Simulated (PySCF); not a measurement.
# Timings for SiH4S2O: PBE, G₀W₀@B3LYP and more

SiH4S2O (SMILES O[SiH2]SS) has 8 atoms, and is taken here as neutral and with spin multiplicity 1. A run at the G₀W₀@B3LYP/def2-SVP level (88 basis functions) took 57 s in PySCF, on 1 thread of an Arm Neoverse V1.

Neighbour distances include: S–S 2.07 Å, Si–S 2.15 Å, Si–O 1.64 Å, S–H 1.35 Å. Single points, computed with PySCF 2.14.0.

| Method | Basis | Energy (hartree) | Correlation energy (hartree) | HOMO–LUMO gap (eV) | Dipole (D) | Wall time | Hardware | Notes |
| --- | --- | --- | --- | --- | --- | --- | --- | --- |
| PBE | 6-31G** (88 functions) | −1162.92415 | – | 3.94 | 2.00 | 39 s | 1 thread, Intel Xeon at 2.7 GHz | also forces |
| HF | def2-SVP (88 functions) | −1160.84497 | – | 13.19 | 2.13 | 6.3 s | 1 thread, Intel Xeon at 2.7 GHz | also forces |
| B3LYP | 6-31G* (80 functions) | −1163.55461 | – | 5.70 | 2.03 | 33 s | 1 thread, Intel Xeon at 2.7 GHz | Cartesian functions; also forces |
| PBE0 | def2-SVP (88 functions) | −1162.68267 | – | 6.33 | 1.99 | 29 s | 1 thread, Intel Xeon at 2.7 GHz | also forces |
| MP2 | STO-3G (36 functions) | −1148.26052 | −0.11552 | – | – | 2.5 s | 1 thread, Intel Xeon at 2.7 GHz | 16 frozen orbitals; also forces |
| G₀W₀@B3LYP | def2-SVP (88 functions) | – | – | 10.77 | – | 57 s | 1 thread, Arm Neoverse V1 |  |

With matching settings and hardware, PBE0/def2-SVP took about 4.7 times as long as HF/def2-SVP. No ratio to HF/def2-SVP is drawn for B3LYP/6-31G*, MP2/STO-3G or G₀W₀@B3LYP/def2-SVP, since the runs differ in hardware or settings. The GW gap is that between quasiparticle levels.

The G₀W₀@B3LYP/def2-SVP run was launched with `OMP_NUM_THREADS=1 python input.py`.

Each time is the wall time of a single run on a shared host, where other jobs can slow it. The results hold for the settings shown, and need not be converged.
